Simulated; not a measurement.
# C2H3AlO: results and run times by method

C2H3AlO has 7 atoms, and is taken here as neutral and with spin multiplicity 1. A run at the CCSD(T)/def2-TZVPP level (177 basis functions) needed 29 s, on 2 threads of an Arm Neoverse V2. Every run below took under a minute.

Neighbour distances include: Al–C 1.97 Å, C–O 1.35 Å, C–C 1.34 Å, O–H 0.96 Å. Single points, run with an electronic-structure code. Settings: def2-TZVPP (177 functions). Each one ran with 2 threads of an Arm Neoverse V2.

| Method | Energy (hartree) | Correlation energy (hartree) | HOMO–LUMO gap (eV) | Wall time | Notes |
| --- | --- | --- | --- | --- | --- |
| PBE-D4 | −395.37661 | – | – | 1.6 s |  |
| r²SCAN-D4 | −395.57152 | – | – | 3.7 s |  |
| B3LYP-D4 | −395.72267 | – | – | 2.1 s |  |
| PBE0-D4 | −395.40054 | – | 4.31 | 2.2 s |  |
| ωB97M-V | −395.61807 | – | – | 7.0 s |  |
| CCSD(T) | −394.94928 | −0.66661 | – | 29 s | 8 frozen orbitals |

With matching settings and hardware, r²SCAN-D4 took about 2.2 times as long as PBE-D4, ωB97M-V about 4.2 times and CCSD(T) about 18 times.

The CCSD(T) run was launched with `dft run in.yaml --threads 2 --pin off --events-out ev --progress --plain --max-ram 4352MiB`.

Each time is the wall time of a single run on a shared host, where other jobs can slow it. The times of the program are those of a development build of December 2026. Unless noted, its times include a search for a lower state from other starts. Results belong to these settings; their convergence is not shown here.
